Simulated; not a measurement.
CH3BSSi: results and run times by method

CH3BSSi (SMILES C=[Si]1BS1) has 7 atoms, and is taken here as neutral and with spin multiplicity 1. A run at the CCSD(T)/def2-TZVPP level (188 basis functions) needed 38 s, on 2 threads of an Arm Neoverse V2.

Neighbour distances include: Si–S 2.15 Å, B–S 1.79 Å, Si–C 1.69 Å, B–Si 1.90 Å. Single points, computed with an electronic-structure code. Settings: def2-TZVPP (188 functions). Each run used 2 threads of an Arm Neoverse V2.

Method     Energy (hartree)  Correlation energy (hartree)  HOMO–LUMO gap (eV)  Wall time  Notes
PBE-D4     −752.04137        –                             –                   1.8 s
r²SCAN-D4  −752.35363        –                             –                   4.0 s
B3LYP-D4   −752.49584        –                             –                   2.4 s
PBE0-D4    −752.10495        –                             4.01                2.7 s
ωB97M-V    −752.37028        –                             –                   8.0 s
CCSD(T)    −751.36426        −0.61529                      –                   38 s       12 frozen orbitals

With matching settings and hardware, r²SCAN-D4 took about 2.3 times as long as PBE-D4, ωB97M-V about 4.6 times and CCSD(T) about 21 times.

The CCSD(T) run was launched with:
    dft run in.yaml --threads 2 --pin off --events-out ev --progress --plain --max-ram 4352MiB

Times are wall-clock times, each measured once on a host shared with other jobs, which makes it rough. The times of the program are those of a development build of December 2026. Unless noted, its times include a search for a lower state from other starts. Results belong to these settings; their convergence is not shown here.
